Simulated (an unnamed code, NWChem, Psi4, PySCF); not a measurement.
# What PBE and CCSD(T) cost for C3H5F

C3H5F (SMILES C=CCF) has 9 atoms, and is taken here as neutral and with spin multiplicity 3, which need not be its ground state. A run at the CCSD(T)/def2-SVP level (81 basis functions) finished in 53 s in the unnamed code, on 1 thread of an Arm Neoverse V2.

Neighbour distances: C–F 1.39 Å, C–C 1.32 to 1.49 Å, C–H 1.08 to 1.10 Å. Single points, run with the unnamed code. Settings: def2-SVP (81 functions); unrestricted. Hardware for each run: 1 thread of an Arm Neoverse V2.

| Method | Energy (hartree) | Correlation energy (hartree) | Wall time | Notes |
| --- | --- | --- | --- | --- |
| PBE | −216.54293 | – | 6.9 s |  |
| SVWN5 | −215.04864 | – | 3.9 s |  |
| r²SCAN | −216.69248 | – | 13 s |  |
| HF | −215.62585 | – | 2.4 s |  |
| B3LYP | −216.80638 | – | 9.0 s |  |
| HSE06 | −216.55765 | – | 9.9 s |  |
| PBE0 | −216.56886 | – | 9.9 s |  |
| PBE-QIDH | −216.48028 | – | 11 s | 4 frozen orbitals |
| MP2 | −216.16940 | −0.54355 | 2.4 s | 4 frozen orbitals |
| RPA@PBE | −216.49209 | −0.90175 | 13 s | 4 frozen orbitals |
| CCSD(T) | −216.22959 | −0.60374 | 53 s | 4 frozen orbitals |

No ratio to PBE is drawn for the higher levels, because of different settings or searches for a lower state. MP2 gives 90 % of the correlation energy of CCSD(T).

The geometry is the same as above. Single points, computed with Psi4 1.11. Settings: def2-SVP (81 functions); unrestricted.

| Method | Energy (hartree) | Correlation energy (hartree) | Dipole (D) | Hardware | Notes |
| --- | --- | --- | --- | --- | --- |
| PBE | −216.54293 | – | 1.60 | 1 thread, Intel Xeon Platinum 8488C (Sapphire Rapids) |  |
| r²SCAN | −216.69248 | – | 1.78 | 1 thread, Intel Xeon Platinum 8488C (Sapphire Rapids) | also forces |
| HF | −215.62585 | – | 2.18 | 1 thread, Intel Xeon Platinum 8259CL (Cascade Lake) | also forces |
| B3LYP | −216.80638 | – | 1.79 | 1 thread, AMD EPYC 9R14 (Zen 4) | also forces |
| DSD-PBEP86 | −216.37100 | – | – | 1 thread, Intel Xeon Platinum 8488C (Sapphire Rapids) | 4 frozen orbitals; density fitting for correlation |
| MP2 | −216.16940 | −0.54355 | – | 1 thread, Intel Xeon Platinum 8259CL (Cascade Lake) | 4 frozen orbitals |
| MP3 | −216.20695 | −0.58110 | – | 1 thread, Intel Xeon Platinum 8488C (Sapphire Rapids) | 4 frozen orbitals |
| CCSD(T) | −216.22959 | −0.60374 | – | 1 thread, Intel Xeon Platinum 8259CL (Cascade Lake) | 4 frozen orbitals |

No ratio to PBE is drawn for the higher levels, since the runs differ in hardware or settings. MP2 gives 90 % of the correlation energy of CCSD(T).

The geometry is the same as above. Single points, run with PySCF 2.14.0. Settings: def2-SVP (81 functions); unrestricted. Each one ran with 1 thread of an Arm Neoverse V2.

| Method | Energy (hartree) | Correlation energy (hartree) | Dipole (D) | Notes |
| --- | --- | --- | --- | --- |
| PBE | −216.54293 | – | 1.60 |  |
| r²SCAN | −216.69247 | – | 1.78 |  |
| B3LYP | −216.80638 | – | 1.79 |  |
| B2PLYP | −216.58727 | – | – | 4 frozen orbitals |
| CCSD(T) | −216.22959 | −0.60374 | – | 4 frozen orbitals |

The geometry is the same as above. Single points, computed with NWChem 7.3.0. Settings: def2-SVP (81 functions); unrestricted.

| Method | Energy (hartree) | Correlation energy (hartree) | Dipole (D) | Hardware | Notes |
| --- | --- | --- | --- | --- | --- |
| SVWN5 | −215.04864 | – | 1.59 | 1 thread, Intel Xeon Platinum 8259CL (Cascade Lake) |  |
| r²SCAN | −216.69248 | – | 1.78 | 1 thread, Intel Xeon Platinum 8259CL (Cascade Lake) |  |
| HF | −215.62585 | – | 2.18 | 1 thread, Intel Xeon Platinum 8259CL (Cascade Lake) |  |
| B3LYP | −216.80638 | – | 1.79 | 1 thread, Intel Xeon Platinum 8259CL (Cascade Lake) |  |
| B2PLYP | −216.58727 | – | – | 1 thread, AMD EPYC 7B13 (Zen 3) | 4 frozen orbitals |
| MP2 | −216.16940 | −0.54355 | – | 1 thread, Intel Xeon Platinum 8259CL (Cascade Lake) | 4 frozen orbitals |
| CCSD | −216.21650 | −0.59065 | – | 1 thread, Intel Xeon Platinum 8375C (Ice Lake) | 4 frozen orbitals |

MP2 gives 92 % of the correlation energy of CCSD.

The CCSD(T) (unnamed code) run was launched with `dft run run.yaml --threads 1 --pin off --max-ram 3480MiB --events-out events.jsonl --progress --plain --runs-dir runs`.

Times are wall-clock times, each measured once on a shared host, where other jobs can slow it. The times of the unnamed code are those of a development build of December 2026. Unless noted, its times include a search for a lower state from other starts. The results hold for the settings shown, and need not be converged.
